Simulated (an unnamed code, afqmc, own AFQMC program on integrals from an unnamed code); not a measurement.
# CHAl at 17 levels of theory: results, times and hardware

CHAl has 3 atoms, and is taken here as neutral and with spin multiplicity 1. A run at the full CI/6-31G level (24 basis functions) took 1.7 min in the unnamed code, on 1 thread of an Arm Neoverse N1.

Neighbour distances: C–H 1.10 Å. No bond of normal length joins Al and CH, which come within 2.93 Å. The geometry need not be a minimum. Single points, computed with the unnamed code. Hardware for each run: 1 thread of an Arm Neoverse N1.

| Method | Basis | Energy (hartree) | Correlation energy (hartree) | HOMO–LUMO gap (eV) | Dipole (D) | Wall time | Notes |
| --- | --- | --- | --- | --- | --- | --- | --- |
| PBE | 6-31G (24 functions) | −280.67851 | – | – | – | 10 s | unrestricted |
| r²SCAN | 6-31G (24 functions) | −280.81060 | – | – | – | 30 s | unrestricted |
| HF | cc-pVDZ (37 functions) | −280.12517 | – | 6.49 | 3.78 | 0.51 s | also forces |
| HSE06 | 6-31G (24 functions) | −280.68939 | – | – | – | 15 s | unrestricted |
| PBE0 | 6-31G (24 functions) | −280.66928 | – | – | – | 0.72 s |  |
| ωB97M-V | 6-31G (24 functions) | −280.82287 | – | – | – | 35 s | unrestricted |
| B2PLYP | 6-31G (24 functions) | −280.67994 | – | – | – | 12 s | 6 frozen orbitals; unrestricted |
| MP2 | cc-pVDZ (37 functions) | −280.27575 | −0.15058 | – | – | 0.78 s | 6 frozen orbitals |
| RPA@PBE | 6-31G (24 functions) | −280.31508 | −0.21907 | – | – | 14 s | 6 frozen orbitals; unrestricted |
| MRCISD+Q(2,2) | 6-31G (24 functions) | −280.22852 | – | – | – | 1.3 s | frozen core |
| SC-NEVPT2(2,2) | 6-31G (24 functions) | −280.19393 | – | – | – | 0.84 s | frozen core |
| CCSD(T) | 6-31G (24 functions) | −280.22725 | −0.14241 | – | – | 2.2 s | 6 frozen orbitals |
| BCCD(T) | 6-31G (24 functions) | −280.22674 | −0.14190 | – | – | 2.2 s | 6 frozen orbitals |
| CCSDT(Q) | 6-31G (24 functions) | −280.22989 | −0.14505 | – | – | 3.3 s | 6 frozen orbitals |
| CCSDTQ | 6-31G (24 functions) | −280.22987 | −0.14503 | – | – | 31 s | 6 frozen orbitals |
| full CI | 6-31G (24 functions) | −280.22996 | – | – | – | 1.7 min | 6 frozen orbitals |

With matching settings and hardware, CCSD(T)/6-31G took about 1.7 times as long as MRCISD+Q(2,2)/6-31G, CCSDTQ/6-31G about 25 times and full CI/6-31G about 81 times. ⟨S²⟩ of the unrestricted determinant reaches 1.06, against 0.00 for a pure spin state. CCSDTQ/6-31G lies 2.62 millihartree below CCSD(T)/6-31G. The T1 diagnostic reaches 0.076, so coupled cluster is less dependable here than usual.

Another geometry was used too. Neighbour distances: Al–C 1.85 Å, C–H 1.10 Å. Single point, computed with afqmc (an in-house AFQMC program). Settings: aug-cc-pVDZ (59 functions); 8 correlated electrons; integrals made beforehand. AFQMC/CISD (phaseless, with the CISD trial state; statistical error 0.97 millihartree) result: energy −280.40540 hartree.

The full CI/6-31G run was launched with `dft run in.yaml --threads 1 --pin off --events-out ev --progress --plain --max-ram 2393MiB`.

Times are wall-clock times, each measured once on a shared host, where other jobs can slow it. The times of the unnamed code are those of a development build of December 2026. Unless noted, its times include a search for a lower state from other starts. The results hold for the settings shown, and need not be converged.
